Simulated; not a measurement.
# How long does CCSDT(Q) take for CH2Se?

CH2Se has 4 atoms, and is taken here with a charge of +1 and with spin multiplicity 2. A run at the CCSDT(Q)/cc-pVDZ level (51 basis functions) took 2.7 min, on 1 thread of an AMD EPYC. Every run below took under five minutes.

Neighbour distances: C–Se 1.82 Å, Se–H 1.48 Å, C–H 1.09 Å. Single points, run with an electronic-structure code. Settings: cc-pVDZ (51 functions); unrestricted. Hardware for each run: 1 thread of an AMD EPYC.

| Method | Energy (hartree) | Correlation energy (hartree) | Wall time | Notes |
| --- | --- | --- | --- | --- |
| BLYP | −2440.40016 | – | 4.6 s |  |
| PBE | −2439.96145 | – | 4.1 s |  |
| r²SCAN | −2440.33735 | – | 7.5 s |  |
| HF | −2438.44312 | – | 8.6 s |  |
| B3LYP | −2440.40702 | – | 6.5 s |  |
| PBE0 | −2440.03664 | – | 5.5 s |  |
| ωB97M-V | −2440.20811 | – | 24 s |  |
| B2PLYP | −2439.89771 | – | 8.5 s | 15 frozen orbitals |
| RPA@PBE | −2438.78976 | −0.39892 | 8.0 s | 15 frozen orbitals |
| CCSD(T) | −2438.67993 | −0.23681 | 39 s | 15 frozen orbitals |
| BCCD(T) | −2438.69751 | −0.25438 | 76 s | 10 frozen orbitals |
| CCSDT(Q) | −2438.68543 | −0.24231 | 2.7 min | 15 frozen orbitals |

No ratio to PBE is drawn for the higher levels, because of searches for a lower state. ⟨S²⟩ of the unrestricted determinant reaches 1.53, against 0.75 for a pure spin state. CCSDT(Q) lies 5.50 millihartree below CCSD(T). The T1 diagnostic reaches 0.090, so coupled cluster is less dependable here than usual.

The CCSDT(Q) run was launched with `dft run in.yaml --threads 1 --pin off --events-out ev --progress --plain --max-ram 2393MiB`.

Times are wall-clock times, each measured once on a shared host, where other jobs can slow it. The times of the program are those of a development build of December 2026. Unless noted, its times include a search for a lower state from other starts. Results belong to these settings; their convergence is not shown here.
